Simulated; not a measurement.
# The cost of calculations on W20O

The system is a slab of composition W20O. A run at the r²SCAN level (21 atoms, 5×5×1 k mesh) took 6.3 s, on one NVIDIA H100 GPU and 2 threads of an AMD EPYC 7R13 (Zen 3).

Cell: 21 atoms, edges of 6.320, 6.320 and 22.820 Å, angles of 90°. Single points with forces, run with an electronic-structure code. Settings: a 5×5×1 k mesh; no spin polarisation. Hardware for each run: one NVIDIA H100 GPU and 2 threads of an AMD EPYC 7R13 (Zen 3).

| Method | Basis | Gap (eV) | Largest force (eV/Å) | Wall time |
| --- | --- | --- | --- | --- |
| PBE | PAW, 420 eV | none | 1.953 | 8.9 s |
| RPBE | PAW, 420 eV | none | 1.975 | 6.8 s |
| r²SCAN | PAW, 500 eV | none | 2.080 | 6.3 s |

No ratio to PBE is drawn for r²SCAN, since the runs differ in settings. The forces show that the atoms are well away from equilibrium.

Each time is the wall time of a single run on a host shared with other jobs, which makes it rough. Other jobs may have used the GPU too. The times of the program are those of a development build of December 2026. Results belong to these settings; their convergence is not shown here.
